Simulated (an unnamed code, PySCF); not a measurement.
# C2H3ClFN: results and run times by method

C2H3ClFN (SMILES CN=C(F)Cl) has 8 atoms, and is taken here as neutral and with spin multiplicity 1. A run at the CCSD(T)/def2-TZVPP level (208 basis functions) finished in 2.0 min in the unnamed code, on 2 threads of an Arm Neoverse V1.

Neighbour distances: C–Cl 1.71 Å, C–F 1.34 Å, C–N 1.23 to 1.44 Å, C–H 1.09 Å. Single points, run with the unnamed code. Each run used 2 threads of an Arm Neoverse V1.

| Method | Basis | Energy (hartree) | Correlation energy (hartree) | HOMO–LUMO gap (eV) | Dipole (D) | Wall time | Notes |
| --- | --- | --- | --- | --- | --- | --- | --- |
| LDA | def2-TZVPP (208 functions) | −689.62775 | – | 5.47 | – | 1.4 s |  |
| BLYP-D4 | def2-TZVPP (208 functions) | −692.85877 | – | 5.61 | – | 2.6 s |  |
| B97M-V | def2-TZVPP (208 functions) | −692.73736 | – | 6.49 | – | 10 s |  |
| r²SCAN-D4 | def2-TZVPP (208 functions) | −692.75591 | – | 6.17 | 1.34 | 6.0 s | also forces |
| CAM-B3LYP-D4 | def2-TZVPP (208 functions) | −692.83066 | – | 10.90 | – | 3.9 s |  |
| HSE06-D4 | def2-TZVPP (208 functions) | −692.48474 | – | 7.47 | – | 3.8 s |  |
| PBE0-D4 | def2-TZVPP (208 functions) | −692.50369 | – | 8.26 | – | 3.3 s |  |
| PBE-QIDH | def2-TZVPP (208 functions) | −692.37941 | – | – | – | 6.5 s | 9 frozen orbitals |
| MP2 | def2-QZVPP (388 functions) | −692.01557 | −1.04254 | – | – | 22 s | 9 frozen orbitals |
| RPA@PBE | def2-TZVPP (208 functions) | −692.40597 | −1.51617 | – | – | 6.0 s | 9 frozen orbitals |
| CCSD(T) | def2-TZVPP (208 functions) | −691.98540 | −1.03533 | – | – | 2.0 min | 9 frozen orbitals |

On like hardware and at like settings, PBE-QIDH/def2-TZVPP took about 4.5 times as long as LDA/def2-TZVPP, RPA@PBE/def2-TZVPP about 4.1 times and CCSD(T)/def2-TZVPP about 84 times. No ratio to LDA/def2-TZVPP is drawn for r²SCAN-D4/def2-TZVPP or MP2/def2-QZVPP, since the runs differ in settings.

Neighbour distances: C–Cl 1.71 Å, C–F 1.34 Å, C–N 1.23 to 1.44 Å, C–H 1.09 Å. Single points, run with PySCF 2.14.0. Hardware for each run: 1 thread of an Arm Neoverse V2.

| Method | Basis | Energy (hartree) | Correlation energy (hartree) | HOMO–LUMO gap (eV) | Dipole (D) | Notes |
| --- | --- | --- | --- | --- | --- | --- |
| SVWN5 | 3-21G (55 functions) | −686.02645 | – | 5.43 | 2.03 | also forces |
| HF | def2-SVP (89 functions) | −690.51292 | – | 15.89 | 1.46 | also forces |
| PBE0 | def2-SVP (89 functions) | −692.06882 | – | 8.34 | 1.40 | also forces |
| B2PLYP | 6-311+G** (136 functions) | −692.52312 | – | – | – | 9 frozen orbitals |
| MP2 | 6-31+G* (100 functions) | −691.54674 | −0.72119 | – | – | 9 frozen orbitals; also forces |

Neighbour distances at the start: C–Cl 1.76 Å, C–F 1.32 Å, C–N 1.23 to 1.43 Å, C–H 1.09 Å. Geometry optimisation, computed with the unnamed code. Settings: def2-TZVP (179 functions). PBE0-D4 took 30 s on one NVIDIA H100 GPU and 2 threads of an AMD EPYC 7R13 (Zen 3). Result: energy −692.50580 hartree, dipole 1.87 D.

The CCSD(T)/def2-TZVPP run was launched with `dft run in.yaml --threads 2 --pin off --events-out ev --progress --plain --max-ram 4352MiB`.

Times are wall-clock times, each measured once on a host shared with other jobs, which makes it rough. Other jobs may have used the GPU too. The unnamed code was a development build of December 2026, and later builds may differ in speed. Unless noted, its times include a search for a lower state from other starts. Results belong to these settings; their convergence is not shown here.
